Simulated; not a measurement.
# AsHSe at 10 levels of theory: results, times and hardware

AsHSe has 3 atoms, and is taken here with a charge of +1 and with spin multiplicity 2. A run at the CCSD(T)/def2-QZVPP level (208 basis functions) finished in 12 min, on 1 thread of an Arm Neoverse V2.

Neighbour distances: As–Se 2.18 Å, As–H 1.54 Å. Single points, run with an electronic-structure code. Settings: def2-QZVPP (208 functions). Each run used 1 thread of an Arm Neoverse V2.

| Method | Energy (hartree) | Correlation energy (hartree) | Wall time | Notes |
| --- | --- | --- | --- | --- |
| BLYP | −4637.91452 | – | 7.0 s | unrestricted |
| PBE | −4637.12195 | – | 7.0 s | unrestricted |
| B97M-V | −4636.95003 | – | 30 s | unrestricted |
| r²SCAN | −4637.78463 | – | 18 s | unrestricted |
| HF | −4634.43407 | – | 41 s | unrestricted |
| B3LYP | −4637.88745 | – | 16 s | unrestricted |
| PBE0 | −4637.24861 | – | 18 s | unrestricted |
| ωB97M-V | −4637.53850 | – | 58 s | unrestricted |
| B2PLYP | −4636.98203 | – | 35 s | 28 frozen orbitals; unrestricted |
| CCSD(T) | −4634.73659 | −0.31253 | 12 min | 28 frozen orbitals; restricted open-shell |

No ratio to PBE is drawn for the higher levels, because of different settings or searches for a lower state. ⟨S²⟩ of the unrestricted determinant reaches 1.15, against 0.75 for a pure spin state. The T1 diagnostic reaches 0.046, so coupled cluster is less dependable here than usual.

The CCSD(T) run was launched with `dft run in.yaml --threads 1 --pin off --events-out ev --progress --plain --max-ram 2393MiB`.

Times are wall-clock times, each measured once on a shared host, where other jobs can slow it. The times of the program are those of a development build of December 2026. Unless noted, its times include a search for a lower state from other starts. The results hold for the settings shown, and need not be converged.
